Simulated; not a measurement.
# The cost of calculations on TiN2H6Cl2

TiN2H6Cl2 has 11 atoms, and is taken here as neutral and with spin multiplicity 1. A geometry optimisation at the PBE0-D4/def2-SVP level (125 basis functions) needed 1.7 min, on 4 threads of an Arm Neoverse V2. Every run below took under five minutes.

Neighbour distances at the start: Ti–Cl 2.20 Å, Ti–N 1.83 to 1.99 Å, N–H 1.02 Å, H–H 0.72 Å. No bond of normal length joins TiN2H4Cl2 and H2, which come within 2.13 Å. Geometry optimisation, computed with an electronic-structure code. Settings: def2-SVP (125 functions). PBE0-D4 took 1.7 min on 4 threads of an Arm Neoverse V2. Result: energy −1882.04579 hartree, dipole 3.69 D.

Neighbour distances at the start: Ti–Cl 2.24 to 2.34 Å, Ti–N 1.82 to 1.83 Å, N–H 1.00 to 1.01 Å, H–H 0.71 Å. No bond of normal length joins TiN2H4Cl2 and H2, which come within 2.58 Å. Geometry optimisation, computed with an electronic-structure code. Settings: def2-SVP (125 functions). HF took 64 s on 2 threads of an Arm Neoverse V2. Result: energy −1879.45673 hartree, dipole 4.28 D.

The PBE0-D4 run was launched with `dft run input.yaml --threads 4 --pin off --max-ram 5120MiB --backend cpu --events-out ev --progress --plain --runs-dir out`.

Times are wall-clock times, each measured once on a host shared with other jobs, which makes it rough. The program was a development build of December 2026, and later builds may differ in speed. Unless noted, its times include a search for a lower state from other starts. The results hold for the settings shown, and need not be converged.
